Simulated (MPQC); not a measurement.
GaH2F: results and run times by method

GaH2F has 4 atoms, and is taken here with a charge of −1 and with spin multiplicity 2. A run at the B3LYP/pcseg-2 level (101 basis functions) needed 2.7 min in MPQC, on 1 thread of an AMD EPYC 9R14 (Zen 4), building on an earlier run.

Neighbour distances: Ga–F 1.73 Å, Ga–H 1.54 Å. Single point, run with MPQC 2.3.1. Settings: pcseg-2 (101 functions); unrestricted; started from an earlier run. B3LYP took 2.7 min on 1 thread of an AMD EPYC 9R14 (Zen 4). Result: energy −2026.06560 hartree.

Neighbour distances: Ga–F 1.73 Å, Ga–H 1.54 Å. Single point, computed with MPQC 2.3.1. Settings: def2-TZVPP (107 functions); unrestricted; started from an earlier run. BP86 took 2.2 min on 1 thread of an Arm Neoverse V1. Result: energy −2026.22681 hartree.

The B3LYP/pcseg-2 run was launched with:
    mpqc mol.in > mol.out

Times are wall-clock times, each measured once on a shared host, where other jobs can slow it. Results belong to these settings; their convergence is not shown here.
